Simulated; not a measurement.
K3Na3 at 6 levels of theory: results, times and hardware

K3Na3 has 6 atoms, and is taken here as neutral and with spin multiplicity 1. A run at the CCSD(T)/def2-SVP level (117 basis functions) needed 38 s, on 4 threads of an Intel Xeon at 2.5 GHz, building on an earlier run. Every run below took under a minute.

Neighbour distances: K–K 4.45 to 4.56 Å, K–Na 3.97 to 4.22 Å, Na–Na 3.47 to 3.49 Å. Single points, computed with an electronic-structure code. Settings: no search from other starts; started from an earlier run. Each run used 4 threads of an Intel Xeon at 2.5 GHz.

Method   Basis                      Energy (hartree)  Correlation energy (hartree)  HOMO–LUMO gap (eV)  Dipole (D)  Wall time  Notes
LDA      def2-TZVP (195 functions)  −2278.93105       –                             0.95                –           3.4 s
PBE      def2-TZVP (195 functions)  −2285.67200       –                             0.96                3.44        6.5 s      also forces
r²SCAN   def2-TZVP (195 functions)  −2286.44626       –                             1.04                –           12 s
PBE0     def2-TZVP (195 functions)  −2285.85236       –                             1.73                –           9.5 s
ωB97X-V  def2-TZVP (195 functions)  −2286.29071       –                             4.03                –           25 s
CCSD(T)  def2-SVP (117 functions)   −2282.87922       −0.24811                      –                   –           38 s       18 frozen orbitals

No ratio to PBE/def2-TZVP is drawn for the higher levels, since the runs differ in settings.

The CCSD(T)/def2-SVP run was launched with:
    dft run in.yaml --threads 4 --pin off --events-out ev --progress --plain --max-ram 3916MiB

Each time is the wall time of a single run on a host shared with other jobs, which makes it rough. The program was a development build of December 2026, and later builds may differ in speed. The results hold for the settings shown, and need not be converged.
